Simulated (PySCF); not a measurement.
# C4H4KN2 at 3 levels of theory: results, times and hardware

C4H4KN2 has 11 atoms, and is taken here with a charge of +1 and with spin multiplicity 1. A run at the HSE06/def2-TZVP level (243 basis functions) finished in 52 s in PySCF, on 1 thread of an Arm Neoverse N1. Every run below took under a minute.

Neighbour distances include: K–N 2.68 Å, N–N 1.32 Å, C–N 1.33 Å, C–C 1.38 to 1.40 Å. Single points, run with PySCF 2.14.0 (with in-house routines). Settings: def2-TZVP (243 functions); density fitting. Each one ran with 1 thread of an Arm Neoverse N1.
- HSE06: 52 s; energy −863.74565 hartree, HOMO–LUMO gap 5.25 eV
- PBE0-D3(BJ): 25 s; energy −863.71159 hartree, HOMO–LUMO gap 6.04 eV
- ωB97X-D3(BJ): 29 s; energy −864.28440 hartree, HOMO–LUMO gap 10.71 eV

Times are wall-clock times, each measured once on a host shared with other jobs, which makes it rough. The results hold for the settings shown, and need not be converged.
